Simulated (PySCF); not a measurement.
How long does PBE0 take for C6H13BO?

C6H13BO (SMILES COC1CBCCC1) has 21 atoms, and is taken here as neutral and with spin multiplicity 1. An NMR calculation at the PBE0/pcSseg-1 level (201 basis functions) finished in 30 s in PySCF, on 1 thread of an Intel Xeon 6975P-C (Granite Rapids).

Neighbour distances include: C–O 1.39 to 1.41 Å, C–C 1.52 to 1.53 Å, B–C 1.56 to 1.57 Å, C–H 1.10 to 1.11 Å. NMR calculations, computed with PySCF 2.14.0 (with in-house routines). Settings: pcSseg-1 (201 functions); density fitting. Hardware for each run: 1 thread of an Intel Xeon 6975P-C (Granite Rapids).

Method    Mean C shielding (ppm)  Mean H shielding (ppm)  HOMO–LUMO gap (eV)  Wall time  Notes
PBE0      141.1                   28.74                   6.38                30 s       also field gradients and fields on a grid
mPW1PW91  140.4                   28.81                   6.43                23 s

No ratio is drawn from the two times, since the runs differ in settings.

Each time is the wall time of a single run on a host shared with other jobs, which makes it rough. Results belong to these settings; their convergence is not shown here.
